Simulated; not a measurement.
# Ti22B2O48 at 2 levels of theory: results, times and hardware

The system is a supercell of composition Ti22B2O48. A run at the HSE06 level (72 atoms, 1×1×1 shifted k mesh) finished in 45 s, on one NVIDIA H100 GPU and 2 threads of an AMD EPYC 7R13 (Zen 3). Every run below took under a minute.

Cell: 72 atoms, edges of 9.183, 9.183 and 8.817 Å, angles of 90°, 10.33 Å³ per atom. Single points with forces, populations and analysis of states, computed with an electronic-structure code. Settings: a 1×1×1 shifted k mesh; no spin polarisation; symmetry off. Each run used one NVIDIA H100 GPU and 2 threads of an AMD EPYC 7R13 (Zen 3).

| Method | Basis | Gap (eV) | Largest force (eV/Å) | Wall time | Notes |
| --- | --- | --- | --- | --- | --- |
| r²SCAN | PAW, 500 eV | 0.35 | 0.231 | 12 s | also fields on a grid |
| HSE06 | PAW, 420 eV | 0.57 | 0.448 | 45 s |  |

No cost ratio is given, since the runs differ in settings. At one k point in this cell, the results of HSE06 may be off.

The HSE06 run was launched with `dft run in.yaml --threads 2 --pin off --max-ram 20900MiB --runs-dir r --events-out ev --progress --plain --backend cuda --devices 0, --max-vram 18GiB`.

Times are wall-clock times, each measured once on a shared host, where other jobs can slow it. Other jobs may have used the GPU too. The program was a development build of December 2026, and later builds may differ in speed. Gaps lie between the cell's highest filled and lowest empty level on the k mesh. The 1×1×1 mesh is coarse, and a denser one would cost more. Results belong to these settings; their convergence is not shown here.
